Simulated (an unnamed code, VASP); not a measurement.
# Al31AsO48: results and run times by method

The system is a supercell of composition Al31AsO48. A run at the HSE06 level (80 atoms, 1×1×1 k mesh) needed 41 s in the unnamed code, on 8 threads of an Intel Xeon Platinum 8559C (Emerald Rapids), building on an earlier run.

Cell: 80 atoms, edges of 10.361 Å, angles of 55.3°, 8.76 Å³ per atom. Single points with forces, run with the unnamed code. Settings: no spin polarisation. Hardware for each run: 8 threads of an Intel Xeon Platinum 8559C (Emerald Rapids).

| Method | Basis | k mesh | Gap (eV) | Largest force (eV/Å) | Wall time | Notes |
| --- | --- | --- | --- | --- | --- | --- |
| PBE | PAW (an earlier set), 420 eV | 2×2×2 shifted | 3.85 | 0.094 | 19 s | started from an earlier run; also populations and analysis of states |
| r²SCAN | PAW (an earlier set), 500 eV | 1×1×1 | 4.30 | 0.067 | 7.2 s |  |
| HSE06 | PAW (an earlier set), 420 eV | 1×1×1 | 5.19 | 0.164 | 41 s | started from an earlier run; also populations and analysis of states |

No ratio to PBE is drawn for r²SCAN or HSE06, since the runs differ in settings.

The cell is the same as above. Single point with forces and stress, run with VASP 6.6.1. Settings: plane waves to 520 eV with PAW (Al, As, O); a 1×1×1 k mesh; no spin polarisation; HSE06 (PRECFOCK = Fast). Result: gap 5.20 eV, pressure −5.2 GPa, largest force 0.173 eV/Å.

The HSE06 (unnamed code) run was launched with `dft run input.yaml --threads 8 --pin off --max-ram 19783MiB --backend cpu --events-out ev --progress --plain --runs-dir out`.

Each time is the wall time of a single run on a shared host, where other jobs can slow it. The times of the unnamed code are those of a development build of December 2026. Gaps lie between the cell's highest filled and lowest empty level on the k mesh. The 1×1×1 mesh is coarse, and a denser one would cost more. Results belong to these settings; their convergence is not shown here.
